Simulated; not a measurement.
# C4H4Cl2O at 3 levels of theory: results, times and hardware

C4H4Cl2O (SMILES CC(Cl)=CC(=O)Cl) has 11 atoms, and is taken here as neutral and with spin multiplicity 1. A run at the CCSD(T)/def2-SVP level (126 basis functions) took 23 s, on 2 threads of an Intel Xeon at 2.7 GHz. Every run below took under a minute.

Neighbour distances: C–Cl 1.73 to 1.83 Å, C–O 1.19 Å, C–C 1.36 to 1.49 Å, C–H 1.09 to 1.10 Å. Single points, computed with an electronic-structure code. Hardware for each run: 2 threads of an Intel Xeon at 2.7 GHz.
- MP2 (def2-TZVPP, 295 functions; 15 frozen orbitals): 13 s; energy −1149.00994 hartree, correlation energy −1.25491 hartree
- CCSD(T) (def2-SVP, 126 functions; 15 frozen orbitals): 23 s; energy −1148.24585 hartree, correlation energy −1.07143 hartree

No ratio is drawn from the two times, since the runs differ in settings.

Another geometry was used too. Neighbour distances: C–Cl 1.71 to 1.77 Å, C–O 1.19 Å, C–C 1.34 to 1.49 Å, C–H 1.08 to 1.09 Å. Single point, run with an electronic-structure code. Settings: def2-SVP (126 functions); no search from other starts. r²SCAN-D4 took 2.5 s on 2 threads of an Intel Xeon at 2.7 GHz. Result: energy −1149.79973 hartree.

The CCSD(T)/def2-SVP run was launched with `dft run input.yaml --threads 2 --pin off --max-ram 4350MiB --events-out events.jsonl --progress --plain --runs-dir runs`.

Times are wall-clock times, each measured once on a shared host, where other jobs can slow it. The times of the program are those of a development build of December 2026. Unless noted, its times include a search for a lower state from other starts. Results belong to these settings; their convergence is not shown here.
